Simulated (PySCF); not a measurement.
# What OLYP and PBE0 cost for C7H7NO

C7H7NO (SMILES C#CC(=O)NCC#CC) has 16 atoms, and is taken here as neutral and with spin multiplicity 1. A TDDFT calculation at the PBE0/def2-SVPD level (239 basis functions) finished in 27 s in PySCF, on 1 thread of an Intel Xeon 6975P-C (Granite Rapids). Every run below took under a minute.

Neighbour distances include: C–O 1.21 Å, C–N 1.35 to 1.45 Å, C–C 1.20 to 1.45 Å, N–H 1.01 Å. TDDFT calculations with polarisability, computed with PySCF 2.14.0 (with in-house routines). Settings: density fitting. Hardware for each run: 1 thread of an Intel Xeon 6975P-C (Granite Rapids).

| Method | Basis | Lowest singlet excitation (eV) | HOMO–LUMO gap (eV) | Wall time | Notes |
| --- | --- | --- | --- | --- | --- |
| OLYP | def2-SVPD (239 functions) | 4.40 | 4.27 | 45 s | 6 singlets and 2 triplets; also fields on a grid |
| OPBE | IGLO-II (240 functions) | 4.45 | 4.31 | 20 s | 1 singlet and 2 triplets; continuum solvent, cyclohexane |
| PBE0 | def2-SVPD (239 functions) | 5.08 | 6.37 | 27 s | 3 singlets; continuum solvent, chloroform |

No ratio to OLYP/def2-SVPD is drawn for PBE0/def2-SVPD, since the runs differ in settings.

Times are wall-clock times, each measured once on a shared host, where other jobs can slow it. The results hold for the settings shown, and need not be converged.
